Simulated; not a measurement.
What HF and r²SCAN cost for CH7AlSi

CH7AlSi (SMILES C[SiH+][AlH3-]) has 10 atoms, and is taken here as neutral and with spin multiplicity 1. A run at the r²SCAN-D4/def2-SVP level (85 basis functions) finished in 1.6 s, on 2 threads of an Arm Neoverse V1. Every run below took under ten seconds.

Neighbour distances include: Al–Si 2.50 Å, Si–C 1.91 Å, Si–H 1.49 Å, Al–H 1.57 to 1.60 Å. Single points, computed with an electronic-structure code. Each one ran with 2 threads of an Arm Neoverse V1.

Method     Basis                    Energy (hartree)  Wall time  Notes
r²SCAN-D4  def2-SVP (85 functions)  −573.87268        1.6 s      no search from other starts
HF         STO-3G (30 functions)    −566.00927        0.10 s

No ratio is drawn from the two times, since the runs differ in settings.

The r²SCAN-D4/def2-SVP run was launched with:
    dft run input.yaml --threads 2 --pin off --max-ram 4350MiB --events-out events.jsonl --progress --plain --runs-dir runs

Each time is the wall time of a single run on a shared host, where other jobs can slow it. The times of the program are those of a development build of December 2026. Unless noted, its times include a search for a lower state from other starts. The results hold for the settings shown, and need not be converged.
